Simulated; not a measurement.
# The cost of calculations on GaSiPH3

GaSiPH3 (SMILES [SiH2][Ga+][PH-]) has 6 atoms, and is taken here as neutral and with spin multiplicity 2. A run at the r²SCAN-D4/def2-SVP level (83 basis functions) needed 12 s, on 1 thread of an AMD EPYC (Zen 3).

Neighbour distances: Ga–P 2.25 Å, Ga–Si 2.44 Å, P–H 1.42 Å, Si–H 1.51 Å. Single points, computed with an electronic-structure code. Settings: unrestricted. Each run used 1 thread of an AMD EPYC (Zen 3).

| Method | Basis | Energy (hartree) | Wall time | Notes |
| --- | --- | --- | --- | --- |
| r²SCAN-D4 | def2-SVP (83 functions) | −2556.93343 | 12 s | no search from other starts |
| HF | STO-3G (39 functions) | −2525.21057 | 36 s |  |

No ratio is drawn from the two times, since the runs differ in settings. ⟨S²⟩ of the unrestricted determinant reaches 2.46, against 0.75 for a pure spin state.

The r²SCAN-D4/def2-SVP run was launched with `dft run input.yaml --threads 1 --pin off --max-ram 2610MiB --events-out events.jsonl --progress --plain --runs-dir runs`.

Times are wall-clock times, each measured once on a host shared with other jobs, which makes it rough. The times of the program are those of a development build of December 2026. Unless noted, its times include a search for a lower state from other starts. The results hold for the settings shown, and need not be converged.
